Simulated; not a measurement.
# Timings for C6H7NO2: r²SCAN, CCSD(T) and more

C6H7NO2 (SMILES C=C(O)C1=CC1C(N)=O) has 16 atoms, and is taken here as neutral and with spin multiplicity 1. A run at the CCSD(T)/def2-SVP level (161 basis functions) finished in 77 s, on 2 threads of an Intel Xeon Platinum 8375C (Ice Lake). Every run below took under five minutes.

Neighbour distances include: C–O 1.22 to 1.36 Å, C–N 1.37 Å, C–C 1.30 to 1.52 Å, O–H 0.97 Å. Single points, computed with an electronic-structure code. Each one ran with 2 threads of an Intel Xeon Platinum 8375C (Ice Lake).

| Method | Basis | Energy (hartree) | Correlation energy (hartree) | Wall time | Notes |
| --- | --- | --- | --- | --- | --- |
| MP2 | def2-TZVPP (377 functions) | −437.15962 | −1.61882 | 22 s | 9 frozen orbitals |
| CCSD(T) | def2-SVP (161 functions) | −436.45031 | −1.41275 | 77 s | 9 frozen orbitals |

No ratio is drawn from the two times, since the runs differ in settings.

Another geometry was used too. Neighbour distances include: C–O 1.21 to 1.36 Å, C–N 1.36 Å, C–C 1.30 to 1.51 Å, O–H 0.97 Å. Single point, computed with an electronic-structure code. Settings: def2-SVP (161 functions); no search from other starts. r²SCAN-D4 took 3.9 s on 2 threads of an Intel Xeon Platinum 8375C (Ice Lake). Result: energy −437.40233 hartree, HOMO–LUMO gap 3.32 eV.

The CCSD(T)/def2-SVP run was launched with `dft run input.yaml --threads 2 --pin off --max-ram 5220MiB --events-out events.jsonl --progress --plain --runs-dir runs`.

Each time is the wall time of a single run on a shared host, where other jobs can slow it. The times of the program are those of a development build of December 2026. Unless noted, its times include a search for a lower state from other starts. The results hold for the settings shown, and need not be converged.
